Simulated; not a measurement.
AlB2: results and run times by method

AlB2 has 3 atoms, and is taken here as neutral and with spin multiplicity 6, which need not be its ground state. A run at the CCSD(T)/def2-QZVPP level (184 basis functions) took 1.8 min, on 4 threads of an Arm Neoverse V2.

Neighbour distances: Al–B 1.99 to 2.20 Å. Single points, computed with an electronic-structure code.

Method    Basis                       Energy (hartree)  Correlation energy (hartree)  Wall time  Hardware                                            Notes
PBE       cc-pVDZ (46 functions)      −291.56539        –                             4.6 s      1 thread, AMD EPYC 7R13 (Zen 3)                     unrestricted
r²SCAN    cc-pVDZ (46 functions)      −291.73368        –                             13 s       1 thread, AMD EPYC 7R13 (Zen 3)                     unrestricted
HF        cc-pVDZ (46 functions)      −291.01394        –                             1.4 s      1 thread, AMD EPYC 7R13 (Zen 3)                     unrestricted
B3LYP     cc-pVDZ (46 functions)      −291.79609        –                             3.8 s      1 thread, AMD EPYC 7R13 (Zen 3)                     unrestricted
PBE0      cc-pVDZ (46 functions)      −291.59626        –                             2.5 s      1 thread, AMD EPYC 7R13 (Zen 3)                     unrestricted
ωB97M-V   cc-pVDZ (46 functions)      −291.72587        –                             12 s       1 thread, AMD EPYC 7R13 (Zen 3)                     unrestricted
B2PLYP    cc-pVDZ (46 functions)      −291.59304        –                             3.5 s      1 thread, AMD EPYC 7R13 (Zen 3)                     7 frozen orbitals; unrestricted
RPA@PBE   cc-pVDZ (46 functions)      −291.28325        −0.30154                      7.0 s      1 thread, AMD EPYC 7R13 (Zen 3)                     7 frozen orbitals; unrestricted
CCSD(T)   cc-pVDZ (46 functions)      −291.17717        −0.16323                      6.0 s      1 thread, AMD EPYC 7R13 (Zen 3)                     7 frozen orbitals; unrestricted
CCSD(T)   def2-QZVPP (184 functions)  −291.22983        −0.19756                      1.8 min    4 threads, Arm Neoverse V2                          7 frozen orbitals; unrestricted
CCSDT(Q)  cc-pVDZ (46 functions)      −291.18070        −0.16676                      20 s       1 thread, AMD EPYC 7R13 (Zen 3)                     7 frozen orbitals; unrestricted
CCSDTQ    cc-pVDZ (46 functions)      −291.18073        −0.17041                      78 s       1 × NVIDIA H100 + 2 threads, AMD EPYC 7R13 (Zen 3)  7 frozen orbitals; restricted open-shell

No ratio to PBE/cc-pVDZ is drawn for the higher levels, because of different hardware or settings or searches for a lower state. CCSDT(Q)/cc-pVDZ lies 3.53 millihartree below CCSD(T)/cc-pVDZ. The T1 diagnostic reaches 0.058, so coupled cluster is less dependable here than usual.

The CCSD(T)/def2-QZVPP run was launched with:
    dft run in.yaml --threads 4 --pin off --events-out ev --progress --plain --max-ram 9574MiB

Times are wall-clock times, each measured once on a shared host, where other jobs can slow it. Other jobs may have used the GPU too. The program was a development build of December 2026, and later builds may differ in speed. Unless noted, its times include a search for a lower state from other starts. Results belong to these settings; their convergence is not shown here.
